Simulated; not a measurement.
# How long does r²SCAN take for CH6NOS?

CH6NOS (SMILES CO[SH+]N) has 10 atoms, and is taken here with a charge of +1 and with spin multiplicity 1. A run at the r²SCAN-D4/def2-SVP level (90 basis functions) finished in 1.3 s, on 1 thread of an Intel Xeon Platinum 8488C (Sapphire Rapids). Every run below took under ten seconds.

Neighbour distances include: S–O 1.60 Å, N–S 1.62 Å, C–O 1.43 Å, S–H 1.38 Å. Single points, run with an electronic-structure code. Hardware for each run: 1 thread of an Intel Xeon Platinum 8488C (Sapphire Rapids).

| Method | Basis | Energy (hartree) | Wall time | Notes |
| --- | --- | --- | --- | --- |
| r²SCAN-D4 | def2-SVP (90 functions) | −569.17383 | 1.3 s | no search from other starts |
| HF | STO-3G (30 functions) | −561.36882 | 0.16 s |  |

No ratio is drawn from the two times, since the runs differ in settings.

The r²SCAN-D4/def2-SVP run was launched with `dft run input.yaml --threads 1 --pin off --max-ram 2610MiB --events-out events.jsonl --progress --plain --runs-dir runs`.

Each time is the wall time of a single run on a shared host, where other jobs can slow it. The program was a development build of December 2026, and later builds may differ in speed. Unless noted, its times include a search for a lower state from other starts. The results hold for the settings shown, and need not be converged.
